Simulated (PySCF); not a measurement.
CH3BrS: results and run times by method

CH3BrS (SMILES Br.C=S) has 6 atoms, and is taken here as neutral and with spin multiplicity 1. An NMR calculation at the PBE0/pcSseg-2 level (184 basis functions) needed 34 s in PySCF, on 1 thread of an Arm Neoverse N1. Every run below took under a minute.

Neighbour distances: C–S 1.60 Å, Br–H 1.47 Å, C–H 1.09 Å. No bond of normal length joins HBr and CH2S, which come within 2.17 Å. TDDFT calculation with polarisability, run with PySCF 2.14.0 (with in-house routines). Settings: def2-TZVPD (167 functions); density fitting. CAM-B3LYP (6 singlets and 2 triplets) took 26 s on 1 thread of an Arm Neoverse N1. Result: lowest singlet excitation 2.44 eV, HOMO–LUMO gap 6.77 eV.

The geometry is the same as above. NMR calculation with field gradients and a triplet excitation, run with PySCF 2.14.0 (with in-house routines). Settings: pcSseg-2 (184 functions); density fitting. PBE0 took 34 s on 1 thread of an Arm Neoverse N1. Result: mean C shielding −79.5 ppm, mean H shielding 21.17 ppm, HOMO–LUMO gap 4.30 eV.

Each time is the wall time of a single run on a host shared with other jobs, which makes it rough. Results belong to these settings; their convergence is not shown here.
